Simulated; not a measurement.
# CH6B2Si at 6 levels of theory: results, times and hardware

CH6B2Si has 10 atoms, and is taken here as neutral and with spin multiplicity 1. A run at the CCSD(T)/def2-TZVPP level (219 basis functions) took 78 s, on 2 threads of an Intel Xeon Platinum 8259CL (Cascade Lake). Every run below took under five minutes.

Neighbour distances include: Si–C 1.71 Å, B–C 1.52 Å, B–B 1.65 Å, Si–H 1.48 to 1.49 Å. Single points, run with an electronic-structure code. Settings: def2-TZVPP (219 functions). Each one ran with 2 threads of an Intel Xeon Platinum 8259CL (Cascade Lake).

| Method | Energy (hartree) | Correlation energy (hartree) | HOMO–LUMO gap (eV) | Wall time | Notes |
| --- | --- | --- | --- | --- | --- |
| PBE-D4 | −380.55286 | – | – | 4.0 s |  |
| r²SCAN-D4 | −380.75779 | – | – | 6.5 s |  |
| B3LYP-D4 | −380.90010 | – | – | 7.0 s |  |
| PBE0-D4 | −380.60177 | – | 5.10 | 6.5 s |  |
| ωB97M-V | −380.76697 | – | – | 16 s |  |
| CCSD(T) | −380.16590 | −0.55465 | – | 78 s | 8 frozen orbitals |

With matching settings and hardware, r²SCAN-D4 took about 1.6 times as long as PBE-D4, ωB97M-V about 3.9 times and CCSD(T) about 19 times.

The CCSD(T) run was launched with `dft run in.yaml --threads 2 --pin off --events-out ev --progress --plain --max-ram 4352MiB`.

Times are wall-clock times, each measured once on a shared host, where other jobs can slow it. The times of the program are those of a development build of December 2026. Unless noted, its times include a search for a lower state from other starts. Results belong to these settings; their convergence is not shown here.
